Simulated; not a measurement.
# C5H13Al at 4 levels of theory: results, times and hardware

C5H13Al has 19 atoms, and is taken here with a charge of +1 and with spin multiplicity 2. A run at the CCSD(T)/def2-SVP level (153 basis functions) needed 5.5 s, on one NVIDIA H100 GPU and 2 threads of an AMD EPYC 7R13 (Zen 3), building on an earlier run. Every run below took under ten seconds.

Neighbour distances: Al–C 1.96 to 1.97 Å, C–C 1.54 Å, C–H 1.10 to 1.11 Å. Single points, computed with an electronic-structure code. Settings: unrestricted; no search from other starts. Hardware for each run: one NVIDIA H100 GPU and 2 threads of an AMD EPYC 7R13 (Zen 3).

| Method | Basis | Energy (hartree) | Correlation energy (hartree) | Wall time | Notes |
| --- | --- | --- | --- | --- | --- |
| PBE-D4 | def2-TZVP (270 functions) | −440.14375 | – | 7.0 s | started from an earlier run |
| LC-ωPBE | def2-TZVP (270 functions) | −440.33421 | – | 8.0 s | started from an earlier run |
| PBE0-D4 | def2-TZVP (270 functions) | −440.19591 | – | 9.0 s |  |
| CCSD(T) | def2-SVP (153 functions) | −439.18530 | −0.88457 | 5.5 s | 10 frozen orbitals; started from an earlier run |

No ratio to PBE-D4/def2-TZVP is drawn for LC-ωPBE/def2-TZVP, PBE0-D4/def2-TZVP or CCSD(T)/def2-SVP, because of different settings or a start from an earlier run.

The CCSD(T)/def2-SVP run was launched with `dft run in.yaml --threads 2 --pin off --events-out ev --progress --plain --max-ram 32768MiB --backend cuda --devices 0, --max-vram 18GiB`.

Times are wall-clock times, each measured once on a host shared with other jobs, which makes it rough. Other jobs may have used the GPU too. The program was a development build of December 2026, and later builds may differ in speed. Results belong to these settings; their convergence is not shown here.
